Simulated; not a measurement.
# The cost of calculations on LuPb2

The system is a periodic cell of composition LuPb2. A run at the r²SCAN level (27 atoms, 3×3×3 k mesh) finished in 18 s, on 8 threads of an Intel Xeon 6975P-C (Granite Rapids). Every run below took under a minute.

Cell: 27 atoms, space group I4/mmm, edges of 9.848 Å, angles of 107.7°, 107.7° and 113.1°, 27.15 Å³ per atom. Single point with forces, stress and fields on a grid, computed with an electronic-structure code. Settings: plane waves to 420 eV with PAW; a 3×3×3 k mesh; no spin polarisation. PBEsol took 13 s on 8 threads of an Intel Xeon 6975P-C (Granite Rapids). Result: no gap, pressure −0.2 GPa.

Another cell: 27 atoms, space group I4/mmm, edges of 9.943 Å, angles of 108.3°, 108.3° and 111.8°, 28.00 Å³ per atom. Single point with forces, stress and fields on a grid, run with an electronic-structure code. Settings: plane waves to 500 eV with PAW; a 3×3×3 k mesh; no spin polarisation. r²SCAN took 18 s on 8 threads of an Intel Xeon 6975P-C (Granite Rapids). Result: no gap, pressure −0.1 GPa, largest force 0.060 eV/Å.

The r²SCAN run was launched with `dft run input.yaml --threads 8 --pin off --max-ram 14336MiB --backend cpu --events-out ev --progress --plain --runs-dir out`.

Times are wall-clock times, each measured once on a shared host, where other jobs can slow it. The times of the program are those of a development build of December 2026. The results hold for the settings shown, and need not be converged.
